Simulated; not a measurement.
# The cost of calculations on C3H6F2O3S

C3H6F2O3S (SMILES CC(F)S(=O)(=O)OCF) has 15 atoms, and is taken here as neutral and with spin multiplicity 1. A run at the CCSD(T)/def2-SVP level (160 basis functions) took 93 s, on 4 threads of an Arm Neoverse V1. Every run below took under five minutes.

Neighbour distances include: S–O 1.44 to 1.64 Å, C–S 1.82 Å, C–F 1.35 to 1.36 Å, C–O 1.40 Å. Single points, run with an electronic-structure code. Each run used 4 threads of an Arm Neoverse V1.
- MP2 (def2-TZVPP, 374 functions; 13 frozen orbitals): 15 s; energy −940.19593 hartree, correlation energy −1.90594 hartree
- CCSD(T) (def2-SVP, 160 functions; 13 frozen orbitals): 93 s; energy −938.99515 hartree, correlation energy −1.56877 hartree

No cost ratio is given, since the runs differ in settings.

Another geometry was used too. Neighbour distances include: S–O 1.42 to 1.63 Å, C–S 1.84 Å, C–F 1.36 to 1.37 Å, C–O 1.38 Å. Single point, computed with an electronic-structure code. Settings: def2-SVP (160 functions); no search from other starts. r²SCAN-D4 took 2.8 s on 4 threads of an Arm Neoverse V1. Result: energy −940.57476 hartree.

The CCSD(T)/def2-SVP run was launched with `dft run input.yaml --threads 4 --pin off --max-ram 7830MiB --events-out events.jsonl --progress --plain --runs-dir runs`.

Each time is the wall time of a single run on a host shared with other jobs, which makes it rough. The times of the program are those of a development build of December 2026. Unless noted, its times include a search for a lower state from other starts. The results hold for the settings shown, and need not be converged.
